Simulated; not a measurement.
# Timings for C4H9BF2S: r²SCAN, CCSD(T) and more

C4H9BF2S (SMILES CCC(SC)B(F)F) has 17 atoms, and is taken here as neutral and with spin multiplicity 1. A run at the CCSD(T)/def2-SVP level (161 basis functions) needed 68 s, on 4 threads of an Arm Neoverse V1.

Neighbour distances include: C–S 1.82 to 1.88 Å, B–F 1.33 Å, C–C 1.53 Å, B–C 1.56 Å. Single points, run with an electronic-structure code. Hardware for each run: 4 threads of an Arm Neoverse V1.
- MP2 (def2-TZVPP, 385 functions; 12 frozen orbitals): 13 s; energy −779.57491 hartree, correlation energy −1.46568 hartree
- CCSD(T) (def2-SVP, 161 functions; 12 frozen orbitals): 68 s; energy −778.78104 hartree, correlation energy −1.25841 hartree

No cost ratio is given, since the runs differ in settings.

Another geometry was used too. Neighbour distances include: C–S 1.82 to 1.87 Å, B–F 1.32 to 1.33 Å, C–C 1.52 Å, B–C 1.57 Å. Single point, run with an electronic-structure code. Settings: def2-SVP (161 functions); no search from other starts. r²SCAN-D4 took 2.5 s on 4 threads of an Arm Neoverse V1. Result: energy −780.06890 hartree.

The CCSD(T)/def2-SVP run was launched with `dft run input.yaml --threads 4 --pin off --max-ram 7830MiB --events-out events.jsonl --progress --plain --runs-dir runs`.

Each time is the wall time of a single run on a host shared with other jobs, which makes it rough. The program was a development build of December 2026, and later builds may differ in speed. Unless noted, its times include a search for a lower state from other starts. The results hold for the settings shown, and need not be converged.
